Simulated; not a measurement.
# CHFSiSn: results and run times by method

CHFSiSn (SMILES F[Si]1=[Sn]=[CH]1) has 5 atoms, and is taken here as neutral and with spin multiplicity 3, which need not be its ground state. A run at the PBE0/def2-TZVPD level (185 basis functions) took 74 s, on 1 thread of an Arm Neoverse V1. Every run below took under five minutes.

Neighbour distances include: Sn–Si 2.54 Å, Sn–C 2.19 Å, Si–F 1.63 Å, Si–C 1.73 Å. Single point, computed with an electronic-structure code. Settings: def2-TZVPD (185 functions); unrestricted; core potential. PBE0 took 74 s on 1 thread of an Arm Neoverse V1. Result: energy −642.07028 hartree.

Another geometry was used too. Neighbour distances include: Sn–Si 2.51 Å, Sn–C 2.10 Å, Si–F 1.63 Å, Si–C 1.82 Å. Single point, run with an electronic-structure code. Settings: def2-SVP (77 functions); unrestricted; no search from other starts; core potential. r²SCAN-D4 took 6.3 s on 1 thread of an Arm Neoverse V1. Result: energy −642.04174 hartree.

The PBE0/def2-TZVPD run was launched with `dft run input.yaml --threads 1 --pin off --max-ram 2610MiB --events-out events.jsonl --progress --plain --runs-dir runs`.

Times are wall-clock times, each measured once on a shared host, where other jobs can slow it. The times of the program are those of a development build of December 2026. Unless noted, its times include a search for a lower state from other starts. Results belong to these settings; their convergence is not shown here.
